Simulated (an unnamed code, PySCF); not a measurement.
# SnH3 at 14 levels of theory: results, times and hardware

SnH3 has 4 atoms, and is taken here with a charge of −1 and with spin multiplicity 3, which need not be its ground state. A run at the CCSDT(Q)/def2-TZVPD level (83 basis functions) finished in 12 s in the unnamed code, on one NVIDIA H100 GPU and 2 threads of an AMD EPYC 7R13 (Zen 3).

Neighbour distances: Sn–H 1.77 to 1.91 Å. Single points, run with the unnamed code. Settings: unrestricted; core potential.

| Method | Basis | Energy (hartree) | Correlation energy (hartree) | Wall time | Hardware | Notes |
| --- | --- | --- | --- | --- | --- | --- |
| LDA | def2-SVPD (56 functions) | −215.64182 | – | 0.69 s | 1 thread, Arm Neoverse V1 |  |
| PBE | def2-SVPD (56 functions) | −216.00814 | – | 1.4 s | 1 thread, Arm Neoverse V1 |  |
| r²SCAN | def2-SVPD (56 functions) | −216.10093 | – | 3.3 s | 1 thread, Arm Neoverse V1 | also forces |
| HF | def2-SVPD (56 functions) | −215.00412 | – | 0.66 s | 1 thread, Arm Neoverse V1 |  |
| B3LYP | def2-SVPD (56 functions) | −216.09992 | – | 1.8 s | 1 thread, Arm Neoverse V1 |  |
| PBE0 | def2-SVPD (56 functions) | −216.02048 | – | 2.1 s | 1 thread, Arm Neoverse V1 | also forces |
| ωB97M-V | def2-SVPD (56 functions) | −215.94738 | – | 10 s | 1 thread, Arm Neoverse V1 | also forces |
| B2PLYP | def2-SVPD (56 functions) | −215.72233 | – | 2.1 s | 1 thread, Arm Neoverse V1 | 9 frozen orbitals |
| RPA@PBE | def2-SVPD (56 functions) | −215.21219 | −0.23115 | 2.0 s | 1 thread, Arm Neoverse V1 | 9 frozen orbitals |
| CCSD(T) | def2-SVPD (56 functions) | −215.13483 | −0.13075 | 1.0 s | 1 thread, Arm Neoverse V1 | 9 frozen orbitals; density fitting |
| CCSD(T) | def2-TZVPD (83 functions) | −215.15759 | −0.14243 | 19 s | 1 thread, AMD EPYC 7R13 (Zen 3) | 9 frozen orbitals; also forces |
| CCSDT(Q) | def2-SVPD (56 functions) | −215.13596 | −0.13184 | 34 s | 1 thread, Arm Neoverse V1 | 9 frozen orbitals |
| CCSDT(Q) | def2-TZVPD (83 functions) | −215.15883 | −0.14367 | 12 s | 1 × NVIDIA H100 + 2 threads, AMD EPYC 7R13 (Zen 3) | 9 frozen orbitals |

No ratio to PBE/def2-SVPD is drawn for the higher levels, because of different hardware or settings or searches for a lower state. The highest filled level lies above zero in at least one run, where the extra charge is then held only by the finite basis. CCSDT(Q)/def2-TZVPD lies 1.24 millihartree below CCSD(T)/def2-TZVPD. A busy host probably lengthened the run of CCSDT(Q)/def2-TZVPD.

Another geometry was used too. Neighbour distances: Sn–H 1.95 Å. Single points, computed with PySCF 2.14.0. Settings: SBKJC (14 functions); unrestricted; core potential.

| Method | Energy (hartree) | Correlation energy (hartree) | Hardware |
| --- | --- | --- | --- |
| PBE | −5.03477 | – | 1 thread, AMD EPYC 7R43 (Zen 3) |
| r²SCAN | −5.03411 | – | 1 thread, AMD EPYC 7R43 (Zen 3) |
| B3LYP | −5.04032 | – | 1 thread, AMD EPYC 7R43 (Zen 3) |
| B2PLYP | −4.96121 | – | 1 thread, Arm Neoverse V1 |
| MP2 | −4.86973 | −0.04316 | 1 thread, AMD EPYC 7R43 (Zen 3) |
| CISD | −4.89139 | −0.06482 | 1 thread, AMD EPYC 7R43 (Zen 3) |
| CCSD(T) | −4.89620 | −0.06963 | 1 thread, AMD EPYC 7R43 (Zen 3) |
| CCSDT | −4.89740 | −0.07082 | 1 thread, AMD EPYC 7R43 (Zen 3) |

The highest filled level lies above zero in at least one run, where the extra charge is then held only by the finite basis. The T1 diagnostic reaches 0.056, so coupled cluster is less dependable here than usual.

The CCSDT(Q)/def2-TZVPD run was launched with `dft run in.yaml --threads 2 --pin off --events-out ev --progress --plain --max-ram 24576MiB --backend cuda --devices 0, --max-vram 18GiB`.

Times are wall-clock times, each measured once on a host shared with other jobs, which makes it rough. Other jobs may have used the GPU too. The unnamed code was a development build of December 2026, and later builds may differ in speed. Unless noted, its times include a search for a lower state from other starts. The results hold for the settings shown, and need not be converged.
